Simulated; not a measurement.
# What HF and r²SCAN cost for C6H8Cl2

C6H8Cl2 (SMILES C=C(CCl)C1CC1Cl) has 16 atoms, and is taken here as neutral and with spin multiplicity 1. A run at the r²SCAN-D4/def2-SVP level (160 basis functions) needed 2.4 s, on 4 threads of an Arm Neoverse V2.

Neighbour distances: C–Cl 1.76 to 1.80 Å, C–C 1.33 to 1.50 Å, C–H 1.08 to 1.09 Å. Single points, run with an electronic-structure code. Each run used 4 threads of an Arm Neoverse V2.
- r²SCAN-D4 (def2-SVP, 160 functions; no search from other starts): 2.4 s; energy −1153.14338 hartree
- HF (STO-3G, 56 functions): 0.22 s; energy −1138.18398 hartree

No cost ratio is given, since the runs differ in settings.

The r²SCAN-D4/def2-SVP run was launched with `dft run input.yaml --threads 4 --pin off --max-ram 7830MiB --events-out events.jsonl --progress --plain --runs-dir runs`.

Each time is the wall time of a single run on a host shared with other jobs, which makes it rough. The program was a development build of December 2026, and later builds may differ in speed. Unless noted, its times include a search for a lower state from other starts. The results hold for the settings shown, and need not be converged.
